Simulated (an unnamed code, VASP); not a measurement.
# Cd2SbAs3: results and run times by method

The system is a crystal of composition Cd2SbAs3. A relaxation of cell and atoms at the r²SCAN+rVV10 level (6 atoms, 6×6×4 k mesh) needed 2.0 min in the unnamed code, on 2 threads of an Intel Xeon Platinum 8488C (Sapphire Rapids).

Starting cell: 6 atoms, space group P-4m2, edges of 3.957, 3.957 and 8.432 Å, angles of 90°, 22.01 Å³ per atom. Relaxation of cell and atoms, computed with the unnamed code. Settings: plane waves to 500 eV with PAW; a 6×6×4 k mesh; no spin polarisation. r²SCAN+rVV10 took 2.0 min on 2 threads of an Intel Xeon Platinum 8488C (Sapphire Rapids). Result: relaxed volume 22.46 Å³/atom, no gap.

The cell is the same as at the start above. Single point with forces and stress, run with VASP 6.6.1. Settings: plane waves to 500 eV with PAW (As, Cd, Sb); a 6×6×2 k mesh; no spin polarisation; PBEsol. Result: no gap, pressure 0.3 GPa, largest force 0.024 eV/Å.

The r²SCAN+rVV10 run was launched with `dft run input.yaml --threads 2 --pin off --max-ram 2211MiB --backend cpu --events-out ev --progress --plain --runs-dir out`.

Each time is the wall time of a single run on a shared host, where other jobs can slow it. The unnamed code was a development build of December 2026, and later builds may differ in speed. Results belong to these settings; their convergence is not shown here.
